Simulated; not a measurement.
# What HF and r²SCAN cost for CHBCu

CHBCu (SMILES [B+]=[CH][Cu]) has 4 atoms, and is taken here with a charge of +1 and with spin multiplicity 1. A run at the r²SCAN-D4/def2-SVP level (64 basis functions) took 1.2 s, on 2 threads of an Intel Xeon 6975P-C (Granite Rapids). Every run below took under ten seconds.

Neighbour distances: Cu–C 2.03 Å, B–C 1.33 Å, C–H 1.08 Å. Single points, computed with an electronic-structure code. Hardware for each run: 2 threads of an Intel Xeon 6975P-C (Granite Rapids).
- r²SCAN-D4 (def2-SVP, 64 functions; no search from other starts): 1.2 s; energy −1703.21793 hartree
- HF (STO-3G, 29 functions): 0.76 s; energy −1682.19520 hartree

No cost ratio is given, since the runs differ in settings.

The r²SCAN-D4/def2-SVP run was launched with `dft run input.yaml --threads 2 --pin off --max-ram 4350MiB --events-out events.jsonl --progress --plain --runs-dir runs`.

Each time is the wall time of a single run on a shared host, where other jobs can slow it. The program was a development build of December 2026, and later builds may differ in speed. Unless noted, its times include a search for a lower state from other starts. Results belong to these settings; their convergence is not shown here.
